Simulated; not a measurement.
# What PBE and CCSD(T) cost for Be2H2F2

Be2H2F2 has 6 atoms, and is taken here with a charge of +1 and with spin multiplicity 2. A run at the CCSD(T)/def2-TZVPP level (128 basis functions) needed 30 s, on 4 threads of an Arm Neoverse V2, building on an earlier run. Every run below took under a minute.

Neighbour distances: Be–F 1.58 Å, Be–Be 2.22 Å, Be–H 1.34 Å. Single points, run with an electronic-structure code. Settings: unrestricted. Each run used 4 threads of an Arm Neoverse V2.
- PBE-D4 (def2-TZVP, 112 functions; no search from other starts; started from an earlier run): 0.75 s; energy −229.97809 hartree
- r²SCAN-D4 (def2-TZVP, 112 functions; no search from other starts; started from an earlier run): 1.9 s; energy −230.13319 hartree
- PBE0-D4 (def2-TZVP, 112 functions): 0.85 s; energy −229.97585 hartree
- CCSD(T) (def2-TZVPP, 128 functions; 2 frozen orbitals; no search from other starts; started from an earlier run): 30 s; energy −229.84333 hartree, correlation energy −0.67201 hartree

No ratio to PBE-D4/def2-TZVP is drawn for r²SCAN-D4/def2-TZVP, PBE0-D4/def2-TZVP or CCSD(T)/def2-TZVPP, because of different settings or a start from an earlier run. The T1 diagnostic reaches 0.052, so coupled cluster is less dependable here than usual.

The CCSD(T)/def2-TZVPP run was launched with `dft run in.yaml --threads 4 --pin off --events-out ev --progress --plain --max-ram 3916MiB`.

Times are wall-clock times, each measured once on a shared host, where other jobs can slow it. The program was a development build of December 2026, and later builds may differ in speed. Unless noted, its times include a search for a lower state from other starts. Results belong to these settings; their convergence is not shown here.
